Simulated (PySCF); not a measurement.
# The cost of calculations on Si6NH13

Si6NH13 (SMILES [SiH3]N[SiH]1[SiH2][SiH2][SiH2][SiH2]1) has 20 atoms, and is taken here as neutral and with spin multiplicity 1. An NMR calculation at the PBE0/pcSseg-1 level (226 basis functions) needed 74 s in PySCF, on 1 thread of an Arm Neoverse N1. Every run below took under five minutes.

Neighbour distances: Si–Si 2.35 to 2.36 Å, Si–N 1.74 to 1.75 Å, Si–H 1.49 to 1.50 Å, N–H 1.02 Å. NMR calculations, run with PySCF 2.14.0 (with in-house routines). Settings: pcSseg-1 (226 functions); density fitting. Each one ran with 1 thread of an Arm Neoverse N1.
- KT3: 89 s; mean H shielding 27.79 ppm, HOMO–LUMO gap 4.07 eV
- PBE0 (continuum solvent, chloroform): 74 s; mean H shielding 27.65 ppm, HOMO–LUMO gap 5.85 eV

No ratio is drawn from the two times, since the runs differ in settings.

Times are wall-clock times, each measured once on a host shared with other jobs, which makes it rough. Results belong to these settings; their convergence is not shown here.
